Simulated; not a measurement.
# MnF2: results and run times by method

MnF2 has 3 atoms, and is taken here with a charge of −1 and with spin multiplicity 3, which need not be its ground state. A run at the PBE0-D4/def2-TZVPD level (128 basis functions) took 21 s, on 4 threads of an Arm Neoverse V1. Every run below took under a minute.

Neighbour distances: Mn–F 1.76 Å. Single points, computed with an electronic-structure code. Settings: def2-TZVPD (128 functions); unrestricted; no search from other starts. Each run used 4 threads of an Arm Neoverse V1.

| Method | Energy (hartree) | Wall time | Notes |
| --- | --- | --- | --- |
| PBE-D4 | −1350.46687 | 7.0 s | started from an earlier run |
| r²SCAN-D4 | −1350.77800 | 36 s | started from an earlier run |
| PBE0-D4 | −1350.46225 | 21 s |  |

No ratio to PBE-D4 is drawn for r²SCAN-D4 or PBE0-D4, because of different settings or a start from an earlier run. The highest filled level lies above zero in at least one run, where the extra charge is then held only by the finite basis. ⟨S²⟩ of the unrestricted determinant reaches 3.00, against 2.00 for a pure spin state.

The PBE0-D4 run was launched with `dft run in.yaml --threads 4 --pin off --events-out ev --progress --plain --max-ram 3916MiB`.

Times are wall-clock times, each measured once on a shared host, where other jobs can slow it. The program was a development build of December 2026, and later builds may differ in speed. The results hold for the settings shown, and need not be converged.
